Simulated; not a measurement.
# The cost of calculations on CH7BrGeSi

CH7BrGeSi (SMILES [GeH3][CH2][SiH2]Br) has 11 atoms, and is taken here as neutral and with spin multiplicity 1. A run at the r²SCAN-D4/def2-SVP level (131 basis functions) finished in 2.9 s, on 2 threads of an Arm Neoverse V2. Every run below took under ten seconds.

Neighbour distances include: Si–Br 2.22 Å, Ge–C 1.97 Å, Si–C 1.89 Å, Ge–H 1.49 to 1.50 Å. Single points, computed with an electronic-structure code. Each one ran with 2 threads of an Arm Neoverse V2.

| Method | Basis | Energy (hartree) | Wall time | Notes |
| --- | --- | --- | --- | --- |
| r²SCAN-D4 | def2-SVP (131 functions) | −4982.25050 | 2.9 s | no search from other starts |
| HF | STO-3G (57 functions) | −4923.59462 | 0.34 s |  |

No cost ratio is given, since the runs differ in settings.

The r²SCAN-D4/def2-SVP run was launched with `dft run input.yaml --threads 2 --pin off --max-ram 4350MiB --events-out events.jsonl --progress --plain --runs-dir runs`.

Each time is the wall time of a single run on a host shared with other jobs, which makes it rough. The times of the program are those of a development build of December 2026. Unless noted, its times include a search for a lower state from other starts. Results belong to these settings; their convergence is not shown here.
